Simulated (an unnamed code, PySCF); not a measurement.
# C5H9FOS: results and run times by method

C5H9FOS (SMILES O=S1CCCC(F)C1) has 17 atoms, and is taken here as neutral and with spin multiplicity 1.

Neighbour distances include: S–O 1.46 Å, C–S 1.85 to 1.87 Å, C–F 1.38 Å, C–C 1.52 to 1.53 Å. Single points, run with the unnamed code. Each one ran with 4 threads of an Arm Neoverse V2.
- r²SCAN-D4 (def2-SVP, 161 functions; no search from other starts): 2.2 s; energy −768.52838 hartree
- HF (STO-3G, 53 functions): 0.24 s; energy −757.17715 hartree

No ratio is drawn from the two times, since the runs differ in settings.

Another geometry was used too. Neighbour distances include: S–O 1.46 Å, C–S 1.85 to 1.86 Å, C–F 1.39 Å, C–C 1.51 to 1.53 Å. TDDFT calculation with polarisability and fields on a grid, run with PySCF 2.14.0 (with in-house routines). Settings: def2-SVPD (245 functions); density fitting; PBE0 (6 singlets and 2 triplets). Result: lowest singlet excitation 5.68 eV, HOMO–LUMO gap 7.03 eV.

The r²SCAN-D4/def2-SVP run was launched with `dft run input.yaml --threads 4 --pin off --max-ram 7830MiB --events-out events.jsonl --progress --plain --runs-dir runs`.

Each time is the wall time of a single run on a host shared with other jobs, which makes it rough. The unnamed code was a development build of December 2026, and later builds may differ in speed. Unless noted, its times include a search for a lower state from other starts. Results belong to these settings; their convergence is not shown here.
